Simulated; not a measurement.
What r²SCAN and CCSD(T) cost for C5H6BrNO

C5H6BrNO (SMILES N#CC1OCCC1Br) has 14 atoms, and is taken here as neutral and with spin multiplicity 1. A run at the CCSD(T)/def2-SVP level (160 basis functions) took 3.1 min, on 2 threads of an Intel Xeon at 2.5 GHz (Skylake/Cascade Lake).

Neighbour distances include: C–Br 1.97 Å, C–O 1.41 to 1.44 Å, C–N 1.16 Å, C–C 1.48 to 1.54 Å. Single points, run with an electronic-structure code. Each one ran with 2 threads of an Intel Xeon at 2.5 GHz (Skylake/Cascade Lake).

Method   Basis                       Energy (hartree)  Correlation energy (hartree)  Wall time  Notes
MP2      def2-TZVPP (349 functions)  −2896.16862       −1.51256                      59 s       16 frozen orbitals
CCSD(T)  def2-SVP (160 functions)    −2895.29777       −1.32654                      3.1 min    16 frozen orbitals

No cost ratio is given, since the runs differ in settings.

Another geometry was used too. Neighbour distances include: C–Br 1.97 Å, C–O 1.41 to 1.42 Å, C–N 1.14 Å, C–C 1.46 to 1.55 Å. Single point, run with an electronic-structure code. Settings: def2-SVP (160 functions); no search from other starts. r²SCAN-D4 took 7.8 s on 2 threads of an Intel Xeon at 2.5 GHz (Skylake/Cascade Lake). Result: energy −2897.49083 hartree, HOMO–LUMO gap 5.55 eV.

The CCSD(T)/def2-SVP run was launched with:
    dft run input.yaml --threads 2 --pin off --max-ram 5220MiB --events-out events.jsonl --progress --plain --runs-dir runs

Times are wall-clock times, each measured once on a host shared with other jobs, which makes it rough. The program was a development build of December 2026, and later builds may differ in speed. Unless noted, its times include a search for a lower state from other starts. Results belong to these settings; their convergence is not shown here.
